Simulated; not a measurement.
# The cost of calculations on C6H17NSi

C6H17NSi has 25 atoms, and is taken here with a charge of +1 and with spin multiplicity 2. A run at the BHLYP-D4/def2-TZVPP level (497 basis functions) needed 9.5 s, on one NVIDIA H100 GPU and 4 threads of an AMD EPYC 7R13 (Zen 3).

Neighbour distances include: Si–N 1.67 Å, C–N 1.54 to 1.61 Å, C–C 1.38 to 1.61 Å, Si–H 1.39 to 1.49 Å. No bond of normal length joins C6H16NSi and H, which come within 1.39 Å. The geometry need not be a minimum. Single point with forces, run with an electronic-structure code. Settings: def2-TZVPP (497 functions); unrestricted. BHLYP-D4 took 9.5 s on one NVIDIA H100 GPU and 4 threads of an AMD EPYC 7R13 (Zen 3). Result: energy −582.55257 hartree.

Another geometry was used too. Neighbour distances include: Si–N 1.65 Å, C–N 1.51 to 1.61 Å, C–C 1.37 to 1.69 Å, Si–H 1.41 to 1.57 Å. No bond of normal length joins C6H16NSi and H, which come within 1.34 Å. The geometry need not be a minimum. Single point, run with an electronic-structure code. Settings: def2-TZVPD (455 functions); unrestricted. ωB97X-V took 33 s on one NVIDIA H100 GPU and 4 threads of an AMD EPYC 7R13 (Zen 3). Result: energy −582.61690 hartree.

The BHLYP-D4/def2-TZVPP run was launched with `dft run in.yaml --threads 4 --pin off --events-out ev --progress --plain --max-ram 46080MiB --backend cuda --devices 0, --max-vram 37GiB`.

Each time is the wall time of a single run on a shared host, where other jobs can slow it. Other jobs may have used the GPU too. The program was a development build of December 2026, and later builds may differ in speed. Unless noted, its times include a search for a lower state from other starts. Results belong to these settings; their convergence is not shown here.
